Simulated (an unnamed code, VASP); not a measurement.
# What PBE and B3LYP cost for LaSe

The system is a crystal of composition LaSe. A run at the B3LYP level (2 atoms, 4×4×4 k mesh) needed 20 s in the unnamed code, on one NVIDIA H100 GPU and 2 threads of an AMD EPYC 7R13 (Zen 3).

Cell: 2 atoms, space group Fm-3m, edges of 4.285 Å, angles of 60°, 27.82 Å³ per atom. Single points with forces and stress, computed with the unnamed code.

| Method | Basis | k mesh | Gap (eV) | Pressure (GPa) | Wall time | Hardware | Notes |
| --- | --- | --- | --- | --- | --- | --- | --- |
| PBE | all-electron LAPW | 4×4×4 | none | 1.7 | 1.3 s | 2 threads, Arm Neoverse V2 | no spin polarisation |
| r²SCAN | PAW, 500 eV | 8×8×8 | none | 1.8 | 5.2 s | 2 threads, Intel Xeon Platinum 8488C (Sapphire Rapids) | no spin polarisation; also bands on a path, fields on a grid and band characters |
| HF | PAW, 420 eV | 4×4×4 | none | 9.0 | 50 s | 1 × NVIDIA H100 + 2 threads, AMD EPYC 7R13 (Zen 3) | no spin polarisation |
| B3LYP | PAW, 420 eV | 4×4×4 | none | 4.2 | 20 s | 1 × NVIDIA H100 + 2 threads, AMD EPYC 7R13 (Zen 3) | no spin polarisation |
| PBE0+SOC | fully relativistic PAW, 420 eV | 4×4×4 | none | 0.6 | 71 s | 2 threads, Intel Xeon 6975P-C (Granite Rapids) | noncollinear spin |
| PBEsol0 | PAW, 420 eV | 4×4×4 | none | −1.5 | 22 s | 1 × NVIDIA H100 + 2 threads, AMD EPYC 7R13 (Zen 3) | no spin polarisation |

No ratio to PBE is drawn for the higher levels, since the runs differ in hardware and settings.

The starting cell is the same as above. Relaxations of cell and atoms, computed with VASP 6.6.1. Settings: plane waves to 500 eV with PAW (La, Se); no spin polarisation.

| Method | k mesh | Relaxed volume (Å³/atom) | Gap (eV) |
| --- | --- | --- | --- |
| RPBE-D3(BJ) | 8×8×8 | 22.33 | none |
| HF | 4×4×4 | 30.56 | none |
| HSE06 | 4×4×4 | 27.97 | none |

Starting cell: 2 atoms, space group Fm-3m, edges of 4.315 Å, angles of 60°, 28.41 Å³ per atom. Relaxations of cell and atoms, run with the unnamed code. Settings: a 16×16×16 k mesh; no spin polarisation.

| Method | Basis | Relaxed volume (Å³/atom) | Gap (eV) | Wall time | Hardware |
| --- | --- | --- | --- | --- | --- |
| PBE | PAW, 420 eV | 28.46 | none | 15 s | 1 thread, Intel Xeon 6975P-C (Granite Rapids) |
| r²SCAN | PAW, 500 eV | 28.47 | none | 68 s | 1 thread, Arm Neoverse V2 |

No ratio is drawn from the two times, since the runs differ in hardware and settings.

The r²SCAN (relaxation) run was launched with `dft run input.yaml --threads 1 --pin off --max-ram 2560MiB --backend cpu --events-out ev --progress --plain --runs-dir out`.

Times are wall-clock times, each measured once on a host shared with other jobs, which makes it rough. Other jobs may have used the GPU too. The unnamed code was a development build of December 2026, and later builds may differ in speed. With spin, its times can include a search for a lower state. The 4×4×4 mesh is coarse, and a denser one would cost more. Some runs may not have reached the lowest state. Results belong to these settings; their convergence is not shown here.
